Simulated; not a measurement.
# What r²SCAN50 and PBE-QIDH cost for C5H8O

C5H8O has 14 atoms, and is taken here with a charge of +1 and with spin multiplicity 2. A run at the PBE-QIDH/def2-SVPD level (187 basis functions) finished in 28 s, on 4 threads of an Arm Neoverse V1. Every run below took under five minutes.

Neighbour distances: C–O 1.41 Å, C–C 1.20 to 1.53 Å, O–H 0.96 Å, C–H 1.06 to 1.10 Å. Single points, computed with an electronic-structure code. Settings: unrestricted. Each run used 4 threads of an Arm Neoverse V1.

| Method | Basis | Energy (hartree) | Wall time | Notes |
| --- | --- | --- | --- | --- |
| r²SCAN50 | aug-pcseg-2 (460 functions) | −270.00564 | 2.4 min | no search from other starts; also forces |
| PBE-QIDH | def2-SVPD (187 functions) | −269.51063 | 28 s | 6 frozen orbitals |

No cost ratio is given, since the runs differ in settings.

The PBE-QIDH/def2-SVPD run was launched with `dft run in.yaml --threads 4 --pin off --events-out ev --progress --plain --max-ram 10444MiB`.

Each time is the wall time of a single run on a host shared with other jobs, which makes it rough. The program was a development build of December 2026, and later builds may differ in speed. Unless noted, its times include a search for a lower state from other starts. The results hold for the settings shown, and need not be converged.
